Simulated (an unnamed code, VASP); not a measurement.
# Sr3CaF8: results and run times by method

The system is a crystal of composition Sr3CaF8. A run at the HSE06 level (12 atoms, 2×2×4 k mesh) finished in 42 s in the unnamed code, on one NVIDIA H100 GPU and 2 threads of an AMD EPYC 7R13 (Zen 3).

Cell: 12 atoms, space group Cmmm, edges of 6.989, 6.989 and 4.036 Å, angles of 90°, 90° and 109.6°, 15.48 Å³ per atom. Single points with forces, stress and bands on a path, computed with the unnamed code. Settings: no spin polarisation. Each run used one NVIDIA H100 GPU and 2 threads of an AMD EPYC 7R13 (Zen 3).

| Method | Basis | k mesh | Gap (eV) | Pressure (GPa) | Largest force (eV/Å) | Wall time | Notes |
| --- | --- | --- | --- | --- | --- | --- | --- |
| PBE | PAW, 420 eV | 4×4×6 | 6.90 | 2.6 | 0.018 | 9.2 s | also fields on a grid |
| r²SCAN | PAW, 500 eV | 4×4×6 | 7.52 | 0.0 | 0.000 | 4.9 s |  |
| HSE06 | PAW, 420 eV | 2×2×4 | 8.94 | 0.9 | 0.032 | 42 s | also fields on a grid |
| PBE0 | PAW, 420 eV | 2×2×4 | 9.71 | 0.7 | 0.032 | 34 s |  |

No ratio to PBE is drawn for r²SCAN, HSE06 or PBE0, since the runs differ in settings.

Starting cell: 12 atoms, space group Cmmm, edges of 7.071, 7.071 and 4.086 Å, angles of 90°, 90° and 109.6°, 16.04 Å³ per atom. Relaxations of cell and atoms, computed with VASP 6.6.1. Settings: a 4×4×6 k mesh; no spin polarisation.

| Method | Basis | Relaxed volume (Å³/atom) | Gap (eV) |
| --- | --- | --- | --- |
| PBEsol | PAW (Ca_sv, F, Sr_sv), 600 eV | 15.29 | 6.78 |
| r²SCAN | PAW (Ca_sv, F, Sr_sv), 660 eV | 15.51 | 7.50 |

Each step of the r²SCAN (VASP) run was launched with `mpirun -np 1 vasp_std > vasp.out`.

Each time is the wall time of a single run on a shared host, where other jobs can slow it. Other jobs may have used the GPU too. The times of the unnamed code are those of a development build of December 2026. Gaps are read on the k mesh, which can miss the band edges. The results hold for the settings shown, and need not be converged.
